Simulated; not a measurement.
# Timings for Al47GeN48: PBE, HSE06 and more

The system is a supercell of composition Al47GeN48 with a charge of +1 per cell. A run at the HSE06 level (96 atoms, 1×1×1 shifted k mesh) took 22 s, on one NVIDIA GB300 GPU and 8 threads of an Arm Neoverse V2.

Cell: 96 atoms, edges of 9.341, 10.787 and 9.967 Å, angles of 90°, 10.46 Å³ per atom. Single points with forces, populations and analysis of states, run with an electronic-structure code. Settings: a 1×1×1 shifted k mesh; no spin polarisation; symmetry off.
- PBE (plane waves to 420 eV with PAW): 8.5 s on one NVIDIA H100 GPU and 4 threads of an AMD EPYC 7R13 (Zen 3); gap 4.83 eV, largest force 0.150 eV/Å
- r²SCAN (plane waves to 500 eV with PAW): 13 s on one NVIDIA H100 GPU and 4 threads of an AMD EPYC 7R13 (Zen 3); gap 5.44 eV, largest force 0.032 eV/Å
- HSE06 (plane waves to 420 eV with PAW): 22 s on one NVIDIA GB300 GPU and 8 threads of an Arm Neoverse V2; gap 6.27 eV, largest force 0.111 eV/Å

No ratio to PBE is drawn for r²SCAN or HSE06, since the runs differ in hardware or settings. The gap is 1.44 eV wider with HSE06 than with PBE.

The HSE06 run was launched with `dft run in.yaml --threads 8 --pin off --max-ram 118750MiB --runs-dir r --events-out ev --progress --plain --backend cuda --devices 0,`.

Each time is the wall time of a single run on a host shared with other jobs, which makes it rough. Other jobs may have used the GPU too. The program was a development build of December 2026, and later builds may differ in speed. Gaps lie between the cell's highest filled and lowest empty level on the k mesh. Results belong to these settings; their convergence is not shown here.
